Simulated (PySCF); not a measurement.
# C6H11FN at 2 levels of theory: results, times and hardware

C6H11FN (SMILES C=CC1CC(F)C[NH2+]1) has 19 atoms, and is taken here with a charge of +1 and with spin multiplicity 1. A TDDFT calculation at the PBE0/def2-SVPD level (251 basis functions) finished in 49 s in PySCF, on 1 thread of an Arm Neoverse V1. Every run below took under a minute.

Neighbour distances include: C–F 1.38 Å, C–N 1.48 to 1.50 Å, C–C 1.32 to 1.55 Å, N–H 1.03 Å. TDDFT calculations with polarisability, run with PySCF 2.14.0 (with in-house routines). Settings: density fitting. Each one ran with 1 thread of an Arm Neoverse V1.
- PBE0 (def2-SVPD, 251 functions; 6 singlets and 2 triplets): 49 s; lowest singlet excitation 6.92 eV, HOMO–LUMO gap 7.89 eV
- ωB97X (STO-3G, 51 functions; 3 singlets): 6.0 s; lowest singlet excitation 10.14 eV, HOMO–LUMO gap 13.76 eV

No ratio is drawn from the two times, since the runs differ in settings.

Each time is the wall time of a single run on a shared host, where other jobs can slow it. Results belong to these settings; their convergence is not shown here.
